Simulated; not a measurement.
# Timings for GeNH2ClF2: LDA, CCSD(T) and more

GeNH2ClF2 (SMILES [NH2][Ge]([F])([F])[Cl]) has 7 atoms, and is taken here as neutral and with spin multiplicity 1. A run at the CCSD(T)/def2-TZVPP level (211 basis functions) needed 54 s, on 4 threads of an Intel Xeon Platinum 8581C (Emerald Rapids). Every run below took under a minute.

Neighbour distances: Ge–Cl 2.11 Å, Ge–F 1.71 to 1.72 Å, Ge–N 1.79 Å, N–H 1.01 Å. Single points, computed with an electronic-structure code. Each one ran with 4 threads of an Intel Xeon Platinum 8581C (Emerald Rapids).

| Method | Basis | Energy (hartree) | Correlation energy (hartree) | HOMO–LUMO gap (eV) | Dipole (D) | Wall time | Notes |
| --- | --- | --- | --- | --- | --- | --- | --- |
| LDA | def2-TZVPP (211 functions) | −2786.76616 | – | 5.32 | – | 0.65 s |  |
| revPBE-D4 | def2-TZVPP (211 functions) | −2792.80291 | – | 5.50 | – | 0.85 s |  |
| B97M-V | def2-TZVPP (211 functions) | −2792.53663 | – | 6.24 | – | 2.8 s |  |
| r²SCAN-D4 | def2-TZVPP (211 functions) | −2792.97946 | – | 6.20 | 2.93 | 1.9 s | also forces |
| HSE06-D4 | def2-TZVPP (211 functions) | −2792.44604 | – | 7.30 | – | 1.6 s |  |
| PBE0-D4 | def2-TZVPP (211 functions) | −2792.46378 | – | 8.09 | – | 1.7 s |  |
| ωB97X-V | def2-TZVPP (211 functions) | −2792.78279 | – | 12.83 | – | 3.2 s |  |
| PBE-QIDH | def2-TZVPP (211 functions) | −2792.02519 | – | – | – | 2.6 s | 17 frozen orbitals |
| MP2 | def2-QZVPP (390 functions) | −2791.20344 | −1.49107 | – | – | 9.0 s | 17 frozen orbitals |
| RPA@PBE | def2-TZVPP (211 functions) | −2791.30274 | −1.73839 | – | – | 2.0 s | 17 frozen orbitals |
| CCSD(T) | def2-TZVPP (211 functions) | −2790.84553 | −1.20061 | – | – | 54 s | 17 frozen orbitals |

On like hardware and at like settings, PBE-QIDH/def2-TZVPP took about as long as B97M-V/def2-TZVPP, RPA@PBE/def2-TZVPP about 0.74 times as long and CCSD(T)/def2-TZVPP about 19 times as long. A ratio under one can come from fewer iterations or a quieter host. No ratio to B97M-V/def2-TZVPP is drawn for MP2/def2-QZVPP, since the runs differ in settings.

The CCSD(T)/def2-TZVPP run was launched with `dft run in.yaml --threads 4 --pin off --events-out ev --progress --plain --max-ram 10444MiB`.

Times are wall-clock times, each measured once on a shared host, where other jobs can slow it. The times of the program are those of a development build of December 2026. Unless noted, its times include a search for a lower state from other starts. The results hold for the settings shown, and need not be converged.
